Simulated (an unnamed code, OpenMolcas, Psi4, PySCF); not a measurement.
# How long does CCSD(T) take for CH5AlN?

CH5AlN has 8 atoms, and is taken here with a charge of −1 and with spin multiplicity 1. A run at the CCSD(T)/def2-TZVPPD level (207 basis functions) finished in 58 s in the unnamed code, on 2 threads of an Arm Neoverse V1.

Neighbour distances: Al–N 1.90 Å, C–N 1.25 Å, Al–H 1.64 to 1.65 Å, C–H 1.11 Å. Single points, run with the unnamed code. Settings: def2-TZVPPD (207 functions). Each one ran with 2 threads of an Arm Neoverse V1.

| Method | Energy (hartree) | Correlation energy (hartree) | HOMO–LUMO gap (eV) | Wall time | Notes |
| --- | --- | --- | --- | --- | --- |
| PBE-D4 | −338.10074 | – | – | 2.6 s |  |
| r²SCAN-D4 | −338.27647 | – | – | 5.5 s |  |
| B3LYP-D4 | −338.40660 | – | – | 3.8 s |  |
| PBE0-D4 | −338.12985 | – | 5.38 | 3.4 s |  |
| ωB97M-V | −338.29462 | – | – | 12 s |  |
| CCSD(T) | −337.73179 | −0.53627 | – | 58 s | 7 frozen orbitals |

On like hardware and at like settings, r²SCAN-D4 took about 2.2 times as long as PBE-D4, ωB97M-V about 4.5 times and CCSD(T) about 23 times.

Another geometry was used too. Neighbour distances: Al–N 1.84 Å, C–N 1.23 Å, Al–H 1.62 Å, C–H 1.11 Å. Single points, computed with OpenMolcas 26.06. Each run used 1 thread of an Arm Neoverse V2.

| Method | Basis | Energy (hartree) | Correlation energy (hartree) | HOMO–LUMO gap (eV) | Notes |
| --- | --- | --- | --- | --- | --- |
| HF | def2-SVP (71 functions) | −336.98944 | – | 12.72 | also forces |
| PBE0 | def2-SVP (71 functions) | −337.91879 | – | 5.27 | also forces |
| B2PLYP | 6-311G** (92 functions) | −338.10825 | – | – | 7 frozen orbitals |
| CCSD(T) | ANO-XS-MB (24 functions) | −337.52423 | −0.17818 | – | 7 frozen orbitals; DKH2 |

The geometry is the same as just above. Single points, computed with PySCF 2.14.0.

| Method | Basis | Energy (hartree) | Correlation energy (hartree) | Notes |
| --- | --- | --- | --- | --- |
| MP2 | x2c-TZVPPall (174 functions) | −338.14022 | −0.47631 | 7 frozen orbitals; sfX2C |
| CCSD(T) | DZVP (56 functions) | −337.47891 | −0.39816 | also forces |

The geometry is the same as just above. Single points, computed with Psi4 1.11. Settings: def2-SVPD (104 functions).

| Method | Energy (hartree) | Correlation energy (hartree) | HOMO–LUMO gap (eV) | Notes |
| --- | --- | --- | --- | --- |
| ωB97M-V | −338.09360 | – | 7.88 |  |
| DSD-PBEP86 | −337.68435 | – | – | 7 frozen orbitals |
| MP3 | −337.43666 | −0.43856 | – | 7 frozen orbitals |

The CCSD(T)/def2-TZVPPD run was launched with `dft run in.yaml --threads 2 --pin off --events-out ev --progress --plain --max-ram 4352MiB`.

Each time is the wall time of a single run on a host shared with other jobs, which makes it rough. The times of the unnamed code are those of a development build of December 2026. Unless noted, its times include a search for a lower state from other starts. The results hold for the settings shown, and need not be converged.
